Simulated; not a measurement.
# CH3BClO at 7 levels of theory: results, times and hardware

CH3BClO has 7 atoms, and is taken here as neutral and with spin multiplicity 2. A run at the CCSD(T)/def2-SVP level (75 basis functions) needed 5.7 s, on 1 thread of an AMD EPYC 9R45 (Zen 5). Every run below took under ten seconds.

Neighbour distances: B–Cl 1.78 Å, C–O 1.43 Å, B–O 1.32 Å, C–H 1.10 Å. Single points, run with an electronic-structure code. Settings: def2-SVP (75 functions); unrestricted. Each one ran with 1 thread of an AMD EPYC 9R45 (Zen 5).

| Method | Energy (hartree) | Correlation energy (hartree) | Wall time | Notes |
| --- | --- | --- | --- | --- |
| PBE | −599.57699 | – | 1.2 s |  |
| r²SCAN | −599.83563 | – | 2.2 s |  |
| HF | −598.43367 | – | 0.60 s |  |
| B3LYP | −599.95896 | – | 1.4 s |  |
| ωB97M-V | −599.85785 | – | 5.1 s |  |
| MP2 | −598.95157 | −0.51791 | 0.54 s | 8 frozen orbitals |
| CCSD(T) | −599.00278 | −0.56911 | 5.7 s | 8 frozen orbitals |

No ratio to PBE is drawn for the higher levels, because of different settings or searches for a lower state. MP2 gives 91 % of the correlation energy of CCSD(T).

The CCSD(T) run was launched with `dft run molecule.yaml --threads 1 --pin off --max-ram 3480MiB --events-out events.jsonl --progress --plain --runs-dir runs`.

Each time is the wall time of a single run on a shared host, where other jobs can slow it. The program was a development build of December 2026, and later builds may differ in speed. Unless noted, its times include a search for a lower state from other starts. Results belong to these settings; their convergence is not shown here.
